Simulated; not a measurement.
# How long does CCSD(T) take for PtB6?

PtB6 has 7 atoms, and is taken here with a charge of +1 and with spin multiplicity 2. A run at the CCSD(T)/def2-SVP level (116 basis functions) finished in 22 s, on 4 threads of an Intel Xeon 6975P-C (Granite Rapids), building on an earlier run. Every run below took under a minute.

Neighbour distances: Pt–B 2.01 to 2.08 Å, B–B 1.61 to 1.96 Å. Single points, computed with an electronic-structure code. Settings: unrestricted; no search from other starts; core potential; started from an earlier run. Hardware for each run: 4 threads of an Intel Xeon 6975P-C (Granite Rapids).

| Method | Basis | Energy (hartree) | Correlation energy (hartree) | Wall time | Notes |
| --- | --- | --- | --- | --- | --- |
| PBE-D4 | def2-TZVP (226 functions) | −267.82398 | – | 3.0 s | also forces |
| B97M-V | def2-TZVP (226 functions) | −268.06494 | – | 7.5 s |  |
| r²SCAN-D4 | def2-TZVP (226 functions) | −267.95456 | – | 5.5 s |  |
| LC-ωPBE | def2-TZVP (226 functions) | −267.79950 | – | 8.5 s |  |
| PBE0-D4 | def2-TZVP (226 functions) | −267.77382 | – | 4.7 s |  |
| ωB97X-V | def2-TZVP (226 functions) | −267.88006 | – | 11 s |  |
| MP2 | def2-TZVP (226 functions) | −267.04451 | −1.04146 | 4.2 s | 6 frozen orbitals |
| CCSD(T) | def2-SVP (116 functions) | −266.74010 | −0.90277 | 22 s | 6 frozen orbitals |

No ratio to PBE-D4/def2-TZVP is drawn for the higher levels, since the runs differ in settings. ⟨S²⟩ of the unrestricted determinant reaches 1.03, against 0.75 for a pure spin state.

The CCSD(T)/def2-SVP run was launched with `dft run in.yaml --threads 4 --pin off --events-out ev --progress --plain --max-ram 4787MiB`.

Each time is the wall time of a single run on a shared host, where other jobs can slow it. The program was a development build of December 2026, and later builds may differ in speed. The results hold for the settings shown, and need not be converged.
